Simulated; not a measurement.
# What PBE and RPA@PBE cost for C6H7CuO3

C6H7CuO3 has 17 atoms, and is taken here as neutral and with spin multiplicity 1. A run at the RPA@PBE/def2-TZVP level (366 basis functions) needed 22 s, on 4 threads of an Arm Neoverse V2, building on an earlier run.

Neighbour distances include: Cu–O 1.93 Å, Cu–C 1.77 Å, C–O 1.15 to 1.27 Å, C–C 1.41 to 1.51 Å. Single points, computed with an electronic-structure code. Settings: no search from other starts. Hardware for each run: 4 threads of an Arm Neoverse V2.

| Method | Basis | Energy (hartree) | Correlation energy (hartree) | HOMO–LUMO gap (eV) | Wall time | Notes |
| --- | --- | --- | --- | --- | --- | --- |
| PBE-D4 | def2-TZVP (366 functions) | −2098.55377 | – | 2.77 | 6.0 s | started from an earlier run |
| r²SCAN-D4 | def2-TZVP (366 functions) | −2099.06479 | – | 3.13 | 11 s | started from an earlier run |
| HF | 6-31G (122 functions) | −2094.36728 | – | 10.41 | 1.3 s |  |
| B3LYP-D4 | 6-31G (122 functions) | −2098.76560 | – | 4.30 | 2.9 s |  |
| PBE0-D4 | def2-TZVP (366 functions) | −2098.54404 | – | 4.92 | 13 s | started from an earlier run |
| r²SCAN0-D4 | def2-TZVP (366 functions) | −2098.92841 | – | 5.16 | 18 s | started from an earlier run |
| MP2 | def2-TZVP (366 functions) | −2097.13738 | −2.11073 | – | 16 s | 18 frozen orbitals; started from an earlier run |
| RPA@PBE | def2-TZVP (366 functions) | −2097.99205 | −3.13129 | – | 22 s | 18 frozen orbitals; started from an earlier run |

With matching settings and hardware, B3LYP-D4/6-31G took about 2.2 times as long as HF/6-31G. No ratio to HF/6-31G is drawn for the other higher levels, since the runs differ in settings.

The RPA@PBE/def2-TZVP run was launched with `dft run in.yaml --threads 4 --pin off --events-out ev --progress --plain --max-ram 6963MiB`.

Times are wall-clock times, each measured once on a host shared with other jobs, which makes it rough. The times of the program are those of a development build of December 2026. Results belong to these settings; their convergence is not shown here.
